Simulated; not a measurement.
# How long does r²SCAN take for Si2SbH7O?

Si2SbH7O (SMILES [SiH3][SiH2][O][SbH2]) has 11 atoms, and is taken here as neutral and with spin multiplicity 1. A run at the r²SCAN-D4/def2-SVP level (111 basis functions) needed 2.1 s, on 2 threads of an Intel Xeon Platinum 8259CL (Cascade Lake). Every run below took under ten seconds.

Neighbour distances include: Sb–O 1.97 Å, Si–Si 2.29 Å, Si–O 1.62 Å, Sb–H 1.70 to 1.71 Å. Single points, computed with an electronic-structure code. Hardware for each run: 2 threads of an Intel Xeon Platinum 8259CL (Cascade Lake).

| Method | Basis | Energy (hartree) | HOMO–LUMO gap (eV) | Wall time | Notes |
| --- | --- | --- | --- | --- | --- |
| r²SCAN-D4 | def2-SVP (111 functions) | −898.42396 | 4.43 | 2.1 s | no search from other starts; core potential |
| HF | STO-3G (57 functions) | −6900.49435 | – | 0.81 s |  |

No cost ratio is given, since the runs differ in settings.

The r²SCAN-D4/def2-SVP run was launched with `dft run input.yaml --threads 2 --pin off --max-ram 4350MiB --events-out events.jsonl --progress --plain --runs-dir runs`.

Times are wall-clock times, each measured once on a host shared with other jobs, which makes it rough. The times of the program are those of a development build of December 2026. Unless noted, its times include a search for a lower state from other starts. Results belong to these settings; their convergence is not shown here.
